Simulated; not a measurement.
Timings for BGeNH5OF: PBE, CCSD(T) and more

BGeNH5OF (SMILES NB(F)[O][GeH3]) has 10 atoms, and is taken here as neutral and with spin multiplicity 1. A run at the CCSD(T)/def2-TZVPP level (242 basis functions) took 2.0 min, on 4 threads of an Intel Xeon Platinum 8559C (Emerald Rapids).

Neighbour distances include: Ge–O 1.79 Å, B–F 1.35 Å, B–O 1.36 Å, B–N 1.40 Å. Single points, run with an electronic-structure code. Each run used 4 threads of an Intel Xeon Platinum 8559C (Emerald Rapids).

Method     Basis                       Energy (hartree)  Correlation energy (hartree)  HOMO–LUMO gap (eV)  Dipole (D)  Wall time  Notes
PBE-D4     def2-TZVPP (242 functions)  −2334.36872       –                             5.74                0.89        2.1 s      also forces
r²SCAN-D4  def2-TZVPP (242 functions)  −2334.83841       –                             6.45                0.87        3.2 s      also forces
B3LYP-D4   def2-TZVPP (242 functions)  −2335.03694       –                             7.53                0.84        3.9 s      also forces
PBE0-D4    def2-TZVPP (242 functions)  −2334.43563       –                             8.06                –           3.1 s
ωB97X-V    def2-TZVPP (242 functions)  −2334.69781       –                             12.48               –           6.5 s
B2PLYP     def2-TZVPP (242 functions)  −2334.43528       –                             –                   –           5.5 s      13 frozen orbitals
MP2        def2-QZVPP (467 functions)  −2333.45026       −1.37679                      –                   –           20 s       13 frozen orbitals
CCSD(T)    def2-TZVPP (242 functions)  −2333.12580       −1.10688                      –                   –           2.0 min    13 frozen orbitals

With matching settings and hardware, r²SCAN-D4/def2-TZVPP took about 1.6 times as long as PBE-D4/def2-TZVPP, and B3LYP-D4/def2-TZVPP about 1.9 times. No ratio to PBE-D4/def2-TZVPP is drawn for the other higher levels, since the runs differ in settings.

The CCSD(T)/def2-TZVPP run was launched with:
    dft run in.yaml --threads 4 --pin off --events-out ev --progress --plain --max-ram 10444MiB

Each time is the wall time of a single run on a host shared with other jobs, which makes it rough. The program was a development build of December 2026, and later builds may differ in speed. Unless noted, its times include a search for a lower state from other starts. Results belong to these settings; their convergence is not shown here.
